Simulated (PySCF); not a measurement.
# C3H8O2Si: results and run times by method

C3H8O2Si (SMILES C=CC[SiH](O)O) has 14 atoms, and is taken here as neutral and with spin multiplicity 1. An NMR calculation at the PBE0/pcSseg-1 level (149 basis functions) finished in 25 s in PySCF, on 1 thread of an Arm Neoverse V1. Every run below took under a minute.

Neighbour distances include: Si–O 1.62 to 1.63 Å, Si–C 1.91 Å, C–C 1.32 to 1.49 Å, Si–H 1.46 Å. NMR calculations, computed with PySCF 2.14.0 (with in-house routines). Settings: pcSseg-1 (149 functions); density fitting. Each run used 1 thread of an Arm Neoverse V1.
- PBE0 (continuum solvent, chloroform; also field gradients): 25 s; mean C shielding 89.4 ppm, mean H shielding 27.95 ppm, HOMO–LUMO gap 7.43 eV
- mPW1PW91: 16 s; mean C shielding 88.9 ppm, mean H shielding 28.23 ppm, HOMO–LUMO gap 7.44 eV

No ratio is drawn from the two times, since the runs differ in settings.

Times are wall-clock times, each measured once on a shared host, where other jobs can slow it. Results belong to these settings; their convergence is not shown here.
